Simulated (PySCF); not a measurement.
# The cost of calculations on C3H4FO3

C3H4FO3 has 11 atoms, and is taken here with a charge of +1 and with spin multiplicity 1. A run at the PBE0-D3(BJ)/def2-TZVP level (241 basis functions) took 22 s in PySCF, on 1 thread of an Arm Neoverse N1. Every run below took under a minute.

Neighbour distances include: C–F 1.33 Å, C–O 1.15 to 1.70 Å, C–C 1.52 Å, O–H 0.98 Å. Single points, computed with PySCF 2.14.0 (with in-house routines). Settings: def2-TZVP (241 functions); density fitting. Each run used 1 thread of an Arm Neoverse N1.
- PBE0-D3(BJ): 22 s; energy −441.64526 hartree, HOMO–LUMO gap 10.05 eV
- ωB97X-D3(BJ): 26 s; energy −442.19419 hartree, HOMO–LUMO gap 14.82 eV

Each time is the wall time of a single run on a shared host, where other jobs can slow it. Results belong to these settings; their convergence is not shown here.
